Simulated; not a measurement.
What LDA and RPA@PBE cost for C3H6GaN

C3H6GaN (SMILES [CH3][Ga]([CH3])[C]#N) has 11 atoms, and is taken here as neutral and with spin multiplicity 1. A run at the RPA@PBE/def2-TZVPP level (256 basis functions) needed 15 s, on 2 threads of an AMD EPYC 7R13 (Zen 3).

Neighbour distances: Ga–C 1.95 to 1.97 Å, C–N 1.15 Å, C–H 1.09 Å. Single points, run with an electronic-structure code.

Method     Basis                       Energy (hartree)  Correlation energy (hartree)  HOMO–LUMO gap (eV)  Dipole (D)  Wall time  Hardware                                            Notes
LDA        def2-TZVPP (256 functions)  −2093.00939       –                             4.48                –           2.5 s      2 threads, AMD EPYC 7R13 (Zen 3)
BLYP-D4    def2-TZVPP (256 functions)  −2097.62165       –                             4.48                –           4.2 s      2 threads, AMD EPYC 7R13 (Zen 3)
B97M-V     def2-TZVPP (256 functions)  −2097.22866       –                             4.96                –           18 s       2 threads, AMD EPYC 7R13 (Zen 3)
r²SCAN-D4  def2-TZVPP (256 functions)  −2097.49158       –                             5.05                4.62        9.0 s      2 threads, AMD EPYC 7R13 (Zen 3)                    also forces
HSE06-D4   def2-TZVPP (256 functions)  −2097.13403       –                             5.86                –           6.0 s      2 threads, AMD EPYC 7R13 (Zen 3)
LC-ωPBE    def2-TZVPP (256 functions)  −2097.23636       –                             11.49               –           5.5 s      2 threads, AMD EPYC 7R13 (Zen 3)
PBE0-D4    def2-TZVPP (256 functions)  −2097.14495       –                             6.63                –           7.0 s      2 threads, AMD EPYC 7R13 (Zen 3)
PBE-QIDH   def2-TZVPP (256 functions)  −2096.77941       –                             –                   –           13 s       2 threads, AMD EPYC 7R13 (Zen 3)                    13 frozen orbitals
MP2        def2-QZVPP (497 functions)  −2096.13246       −1.20899                      –                   –           10 s       1 × NVIDIA H100 + 2 threads, AMD EPYC 7R13 (Zen 3)  13 frozen orbitals
RPA@PBE    def2-TZVPP (256 functions)  −2096.27547       −1.46312                      –                   –           15 s       2 threads, AMD EPYC 7R13 (Zen 3)                    13 frozen orbitals
CCSD(T)    def2-SVP (118 functions)    −2095.26351       −0.83465                      –                   –           21 s       2 threads, AMD EPYC 7R13 (Zen 3)                    13 frozen orbitals

No ratio to LDA/def2-TZVPP is drawn for the higher levels, because of different hardware or settings or possibly different loads on the hosts. A busy host probably lengthened the run of MP2/def2-QZVPP.

The RPA@PBE/def2-TZVPP run was launched with:
    dft run in.yaml --threads 2 --pin off --events-out ev --progress --plain --max-ram 32768MiB --backend cpu

Each time is the wall time of a single run on a shared host, where other jobs can slow it. Other jobs may have used the GPU too. The times of the program are those of a development build of December 2026. Unless noted, its times include a search for a lower state from other starts. Results belong to these settings; their convergence is not shown here.
